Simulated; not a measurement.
CH8NSi: results and run times by method

CH8NSi (SMILES C[SiH2][NH3+]) has 11 atoms, and is taken here with a charge of +1 and with spin multiplicity 3, which need not be its ground state. A run at the PBE0/def2-TZVPD level (189 basis functions) took 43 s, on 2 threads of an Arm Neoverse V1. Every run below took under a minute.

Neighbour distances include: Si–N 1.94 Å, Si–C 1.85 Å, Si–H 1.49 Å, N–H 1.04 Å. Single point, run with an electronic-structure code. Settings: def2-TZVPD (189 functions); unrestricted. PBE0 took 43 s on 2 threads of an Arm Neoverse V1. Result: energy −386.48063 hartree.

Another geometry was used too. Neighbour distances include: Si–N 1.96 Å, Si–C 1.88 Å, Si–H 1.46 Å, N–H 1.02 Å. Single point, computed with an electronic-structure code. Settings: def2-SVP (86 functions); unrestricted; no search from other starts. r²SCAN-D4 took 2.6 s on 2 threads of an Arm Neoverse V1. Result: energy −386.42169 hartree.

The PBE0/def2-TZVPD run was launched with:
    dft run input.yaml --threads 2 --pin off --max-ram 4350MiB --events-out events.jsonl --progress --plain --runs-dir runs

Each time is the wall time of a single run on a host shared with other jobs, which makes it rough. The program was a development build of December 2026, and later builds may differ in speed. Unless noted, its times include a search for a lower state from other starts. Results belong to these settings; their convergence is not shown here.
